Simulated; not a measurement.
The cost of calculations on C2H3AlFLi

C2H3AlFLi has 8 atoms, and is taken here as neutral and with spin multiplicity 1. A run at the r²SCAN-D4/def2-SVP level (84 basis functions) needed 2.1 s, on 2 threads of an Intel Xeon at 2.5 GHz (Skylake/Cascade Lake). Every run below took under ten seconds.

Neighbour distances include: Al–C 1.98 Å, Li–Al 2.67 Å, C–F 1.30 Å, C–C 1.21 Å. No bond of normal length joins C2HAlFLi, H and H, which come within 0.81 Å. Single points, run with an electronic-structure code. Each run used 2 threads of an Intel Xeon at 2.5 GHz (Skylake/Cascade Lake).

Method     Basis                    Energy (hartree)  Wall time  Notes
r²SCAN-D4  def2-SVP (84 functions)  −427.27364        2.1 s      no search from other starts
HF         STO-3G (32 functions)    −420.77113        0.32 s

No cost ratio is given, since the runs differ in settings.

The r²SCAN-D4/def2-SVP run was launched with:
    dft run input.yaml --threads 2 --pin off --max-ram 4350MiB --events-out events.jsonl --progress --plain --runs-dir runs

Times are wall-clock times, each measured once on a host shared with other jobs, which makes it rough. The times of the program are those of a development build of December 2026. Unless noted, its times include a search for a lower state from other starts. Results belong to these settings; their convergence is not shown here.
